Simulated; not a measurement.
# The cost of calculations on Cu2Al4

Cu2Al4 has 6 atoms, and is taken here with a charge of −1 and with spin multiplicity 2. A run at the CCSD(T)/def2-SVPD level (164 basis functions) needed 2.2 min, on 4 threads of an Arm Neoverse V2, building on an earlier run. Every run below took under five minutes.

Neighbour distances: Cu–Cu 2.50 Å, Cu–Al 2.43 to 2.57 Å, Al–Al 2.56 to 2.71 Å. Single points, run with an electronic-structure code. Settings: unrestricted; no search from other starts; started from an earlier run. Hardware for each run: 4 threads of an Arm Neoverse V2.

| Method | Basis | Energy (hartree) | Correlation energy (hartree) | Wall time | Notes |
| --- | --- | --- | --- | --- | --- |
| PBE-D4 | def2-TZVPD (268 functions) | −4249.93327 | – | 16 s | also forces |
| revPBE-D4 | def2-TZVPD (268 functions) | −4250.54904 | – | 16 s |  |
| r²SCAN-D4 | def2-TZVPD (268 functions) | −4250.79276 | – | 1.8 min |  |
| PBE0-D4 | def2-TZVPD (268 functions) | −4249.97213 | – | 37 s |  |
| CCSD(T) | def2-SVPD (164 functions) | −4245.71931 | −0.97195 | 2.2 min | 38 frozen orbitals |

No ratio to PBE-D4/def2-TZVPD is drawn for r²SCAN-D4/def2-TZVPD, PBE0-D4/def2-TZVPD or CCSD(T)/def2-SVPD, since the runs differ in settings. ⟨S²⟩ of the unrestricted determinant reaches 2.01, against 0.75 for a pure spin state. The T1 diagnostic reaches 0.074, so coupled cluster is less dependable here than usual.

The CCSD(T)/def2-SVPD run was launched with `dft run in.yaml --threads 4 --pin off --events-out ev --progress --plain --max-ram 4787MiB`.

Each time is the wall time of a single run on a host shared with other jobs, which makes it rough. The times of the program are those of a development build of December 2026. The results hold for the settings shown, and need not be converged.
